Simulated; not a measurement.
# What PBE and PBE0 cost for SnH5O2Cl

SnH5O2Cl has 9 atoms, and is taken here as neutral and with spin multiplicity 1. A geometry optimisation at the PBE0/def2-SVP level (97 basis functions) took 68 s, on 2 threads of an Arm Neoverse V1. Every run below took under five minutes.

Neighbour distances at the start include: Sn–Cl 2.35 Å, Sn–O 1.96 to 1.97 Å, Sn–H 1.70 Å, O–H 0.96 to 0.97 Å. No bond of normal length joins SnH3O2Cl and H2, which come within 2.21 Å. Geometry optimisation, computed with an electronic-structure code. Settings: def2-SVP (97 functions); core potential. PBE0 took 68 s on 2 threads of an Arm Neoverse V1. Result: energy −827.40291 hartree, dipole 0.91 D.

Neighbour distances at the start include: Sn–Cl 2.38 Å, Sn–O 1.98 to 1.99 Å, Sn–H 1.71 Å, O–H 0.98 Å. No bond of normal length joins SnH3O2Cl and H2, which come within 2.21 Å. Geometry optimisation, computed with an electronic-structure code. Settings: def2-SVP (97 functions); core potential. PBE took 32 s on 2 threads of an Intel Xeon Platinum 8488C (Sapphire Rapids). Result: energy −827.35544 hartree, dipole 0.43 D.

The PBE0 run was launched with `dft run input.yaml --threads 2 --pin off --max-ram 3072MiB --backend cpu --events-out ev --progress --plain --runs-dir out`.

Each time is the wall time of a single run on a shared host, where other jobs can slow it. The times of the program are those of a development build of December 2026. Unless noted, its times include a search for a lower state from other starts. The results hold for the settings shown, and need not be converged.
